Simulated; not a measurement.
# Timings for KGeSiH3: HF and r²SCAN

KGeSiH3 has 6 atoms, and is taken here as neutral and with spin multiplicity 1. A run at the r²SCAN-D4/def2-SVP level (89 basis functions) took 12 s, on 2 threads of an Intel Xeon at 2.5 GHz (Skylake/Cascade Lake).

Neighbour distances include: K–Ge 3.93 Å, Ge–Si 2.38 Å, K–Si 3.20 Å, Ge–H 1.71 Å. Single points, run with an electronic-structure code. Hardware for each run: 2 threads of an Intel Xeon at 2.5 GHz (Skylake/Cascade Lake).
- r²SCAN-D4 (def2-SVP, 89 functions; no search from other starts): 12 s; energy −2967.55255 hartree
- HF (STO-3G, 43 functions): 2.2 s; energy −2931.93672 hartree

No cost ratio is given, since the runs differ in settings. A busy host probably lengthened the runs of r²SCAN-D4/def2-SVP and HF/STO-3G.

The r²SCAN-D4/def2-SVP run was launched with `dft run input.yaml --threads 2 --pin off --max-ram 4350MiB --events-out events.jsonl --progress --plain --runs-dir runs`.

Each time is the wall time of a single run on a host shared with other jobs, which makes it rough. The program was a development build of December 2026, and later builds may differ in speed. Unless noted, its times include a search for a lower state from other starts. Results belong to these settings; their convergence is not shown here.
